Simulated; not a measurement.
Timings for C2H6OS: LDA, CCSD(T) and more

C2H6OS (SMILES CC(O)S) has 10 atoms, and is taken here as neutral and with spin multiplicity 1. A run at the CCSD(T)/def2-TZVPP level (219 basis functions) finished in 35 s, on 2 threads of an Intel Xeon 6975P-C (Granite Rapids). Every run below took under a minute.

Neighbour distances include: C–S 1.80 Å, C–O 1.41 Å, C–C 1.51 Å, S–H 1.34 Å. Single points, computed with an electronic-structure code. Each one ran with 2 threads of an Intel Xeon 6975P-C (Granite Rapids).

Method      Basis                       Energy (hartree)  Correlation energy (hartree)  HOMO–LUMO gap (eV)  Dipole (D)  Wall time  Notes
LDA         def2-TZVPP (219 functions)  −550.64432        –                             5.29                –           1.0 s
BLYP-D4     def2-TZVPP (219 functions)  −553.25927        –                             5.28                –           1.4 s
B97M-V      def2-TZVPP (219 functions)  −553.18382        –                             5.96                –           4.7 s
r²SCAN-D4   def2-TZVPP (219 functions)  −553.19463        –                             5.98                2.66        2.8 s      also forces
HSE06-D4    def2-TZVPP (219 functions)  −552.98083        –                             6.79                –           2.2 s
PBE0-D4     def2-TZVPP (219 functions)  −552.99702        –                             7.58                –           2.0 s
r²SCANh-D4  def2-TZVPP (219 functions)  −553.18542        –                             6.80                –           2.8 s
PBE-QIDH    def2-TZVPP (219 functions)  −552.88568        –                             –                   –           4.1 s      8 frozen orbitals
MP2         def2-QZVPP (421 functions)  −552.53712        −0.82989                      –                   –           17 s       8 frozen orbitals
RPA@PBE     def2-TZVPP (219 functions)  −552.90821        −1.26486                      –                   –           3.7 s      8 frozen orbitals
CCSD(T)     def2-TZVPP (219 functions)  −552.53364        −0.84526                      –                   –           35 s       8 frozen orbitals

On like hardware and at like settings, PBE-QIDH/def2-TZVPP took about 4.1 times as long as LDA/def2-TZVPP, RPA@PBE/def2-TZVPP about 3.7 times and CCSD(T)/def2-TZVPP about 35 times. No ratio to LDA/def2-TZVPP is drawn for r²SCAN-D4/def2-TZVPP or MP2/def2-QZVPP, since the runs differ in settings.

The CCSD(T)/def2-TZVPP run was launched with:
    dft run in.yaml --threads 2 --pin off --events-out ev --progress --plain --max-ram 4352MiB

Times are wall-clock times, each measured once on a host shared with other jobs, which makes it rough. The times of the program are those of a development build of December 2026. Unless noted, its times include a search for a lower state from other starts. Results belong to these settings; their convergence is not shown here.
